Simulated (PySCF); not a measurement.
# The cost of calculations on CHO3S

CHO3S has 6 atoms, and is taken here with a charge of +1 and with spin multiplicity 1. A run at the CCSD(T)/6-31G level (51 basis functions) took 4.5 s in PySCF, on 1 thread of an Arm Neoverse V1. Every run below took under a minute.

Neighbour distances: S–O 1.37 Å, C–O 1.10 Å, S–H 1.35 Å. No bond of normal length joins HSO2 and CO, which come within 2.70 Å. Single points, run with PySCF 2.14.0. Each run used 1 thread of an Arm Neoverse V1.

| Method | Basis | Energy (hartree) | Correlation energy (hartree) | HOMO–LUMO gap (eV) | Wall time | Notes |
| --- | --- | --- | --- | --- | --- | --- |
| G₀W₀@AM05 | ANO-R1 (79 functions) | – | – | 10.83 | 28 s | sfX2C; density fitting with cc-pvtz-jkfit |
| CCSD(T) | 6-31G (51 functions) | −660.24459 | −0.58472 | – | 4.5 s | 9 frozen orbitals |

No ratio is drawn from the two times, since the runs differ in settings. The GW gap is that between quasiparticle levels.

The CCSD(T)/6-31G run was launched with `OMP_NUM_THREADS=1 python run.py`.

Times are wall-clock times, each measured once on a host shared with other jobs, which makes it rough. The results hold for the settings shown, and need not be converged.
